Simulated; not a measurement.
# What r²SCAN and CCSD(T) cost for CH3OSe

CH3OSe (SMILES CO[Se]) has 6 atoms, and is taken here as neutral and with spin multiplicity 2. A run at the CCSD(T)/def2-SVP level (75 basis functions) needed 19 s, on 1 thread of an Arm Neoverse V2. Every run below took under a minute.

Neighbour distances: Se–O 1.79 Å, C–O 1.42 Å, C–H 1.10 Å. Single points, computed with an electronic-structure code. Settings: unrestricted. Each one ran with 1 thread of an Arm Neoverse V2.
- MP2 (def2-TZVPP, 152 functions; 11 frozen orbitals): 15 s; energy −2514.98171 hartree, correlation energy −0.65961 hartree
- CCSD(T) (def2-SVP, 75 functions; 11 frozen orbitals): 19 s; energy −2514.46404 hartree, correlation energy −0.58286 hartree

No cost ratio is given, since the runs differ in settings.

Another geometry was used too. Neighbour distances: Se–O 1.80 Å, C–O 1.40 Å, C–H 1.09 Å. Single point, computed with an electronic-structure code. Settings: def2-SVP (75 functions); unrestricted; no search from other starts. r²SCAN-D4 took 3.6 s on 1 thread of an Arm Neoverse V2. Result: energy −2516.17660 hartree.

The CCSD(T)/def2-SVP run was launched with `dft run input.yaml --threads 1 --pin off --max-ram 2610MiB --events-out events.jsonl --progress --plain --runs-dir runs`.

Times are wall-clock times, each measured once on a host shared with other jobs, which makes it rough. The times of the program are those of a development build of December 2026. Unless noted, its times include a search for a lower state from other starts. The results hold for the settings shown, and need not be converged.
